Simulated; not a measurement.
# How long does r²SCAN take for PbCN2?

The system is a crystal of composition PbCN2. A run at the r²SCAN level (16 atoms, 5×3×7 k mesh) took 2.5 min, on 1 thread of an Intel Xeon Platinum 8259CL (Cascade Lake). Every run below took under five minutes.

Starting cell: 16 atoms, space group Pna2_1, edges of 5.553, 11.732 and 3.867 Å, angles of 90°, 15.75 Å³ per atom. Relaxation of the atoms, run with an electronic-structure code. Further output: populations and field gradients. Settings: plane waves to 420 eV with PAW; a 5×3×7 k mesh; no spin polarisation. PBE took 4.6 min on 1 thread of an Intel Xeon Platinum 8259CL (Cascade Lake). Result: gap 1.76 eV.

Another cell: 16 atoms, space group Pnma, edges of 5.553, 11.732 and 3.867 Å, angles of 90°, 15.75 Å³ per atom. Single point with forces, stress, populations and field gradients, computed with an electronic-structure code. Settings: plane waves to 500 eV with PAW; a 5×3×7 k mesh; no spin polarisation. r²SCAN took 2.5 min on 1 thread of an Intel Xeon Platinum 8259CL (Cascade Lake). Result: gap 2.05 eV, pressure −0.9 GPa, largest force 0.605 eV/Å.

The forces show that the atoms are well away from equilibrium.

The r²SCAN run was launched with `dft run input.yaml --threads 1 --pin off --max-ram 3072MiB --backend cpu --events-out ev --progress --plain --runs-dir out`.

Each time is the wall time of a single run on a host shared with other jobs, which makes it rough. The times of the program are those of a development build of December 2026. Gaps are read on the k mesh, which can miss the band edges. Results belong to these settings; their convergence is not shown here.
